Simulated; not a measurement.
# Timings for CH3NS: PBE, CCSD(T) and more

CH3NS (SMILES C#N.S) has 6 atoms, and is taken here as neutral and with spin multiplicity 1. A run at the CCSD(T)/def2-TZVPPD level (176 basis functions) needed 24 s, on 2 threads of an Arm Neoverse V1. Every run below took under a minute.

Neighbour distances: C–N 1.14 Å, S–H 1.34 Å, C–H 1.07 Å. No bond of normal length joins H2S and CHN, which come within 2.37 Å. Single points, computed with an electronic-structure code. Each run used 2 threads of an Arm Neoverse V1.

| Method | Basis | Energy (hartree) | Correlation energy (hartree) | HOMO–LUMO gap (eV) | Wall time | Notes |
| --- | --- | --- | --- | --- | --- | --- |
| BLYP-D4 | def2-TZVPPD (176 functions) | −492.85108 | – | – | 1.6 s |  |
| PBE-D4 | def2-TZVPPD (176 functions) | −492.58209 | – | – | 1.8 s |  |
| B97M-V | def2-TZVPPD (176 functions) | −492.75798 | – | – | 6.0 s |  |
| r²SCAN-D4 | def2-TZVPPD (176 functions) | −492.78338 | – | – | 2.7 s |  |
| HF | STO-3G (22 functions) | −485.98730 | – | – | 0.10 s |  |
| HSE06-D4 | def2-TZVPPD (176 functions) | −492.60166 | – | – | 2.2 s |  |
| PBE0-D4 | def2-TZVPPD (176 functions) | −492.61438 | – | 6.84 | 2.0 s |  |
| ωB97M-V | def2-TZVPPD (176 functions) | −492.81128 | – | – | 6.0 s |  |
| B2PLYP | def2-TZVPPD (176 functions) | −492.67303 | – | – | 3.4 s | 7 frozen orbitals |
| MP2 | def2-QZVPPD (304 functions) | −492.21279 | −0.57542 | – | 8.5 s | 7 frozen orbitals |
| CCSD(T) | def2-TZVPPD (176 functions) | −492.21577 | −0.59310 | – | 24 s | 7 frozen orbitals |

On like hardware and at like settings, ωB97M-V/def2-TZVPPD took about 3.3 times as long as PBE-D4/def2-TZVPPD, B2PLYP/def2-TZVPPD about 1.9 times and CCSD(T)/def2-TZVPPD about 13 times. No ratio to PBE-D4/def2-TZVPPD is drawn for MP2/def2-QZVPPD, since the runs differ in settings.

The CCSD(T)/def2-TZVPPD run was launched with `dft run in.yaml --threads 2 --pin off --events-out ev --progress --plain --max-ram 5222MiB`.

Times are wall-clock times, each measured once on a shared host, where other jobs can slow it. The program was a development build of December 2026, and later builds may differ in speed. Unless noted, its times include a search for a lower state from other starts. The results hold for the settings shown, and need not be converged.
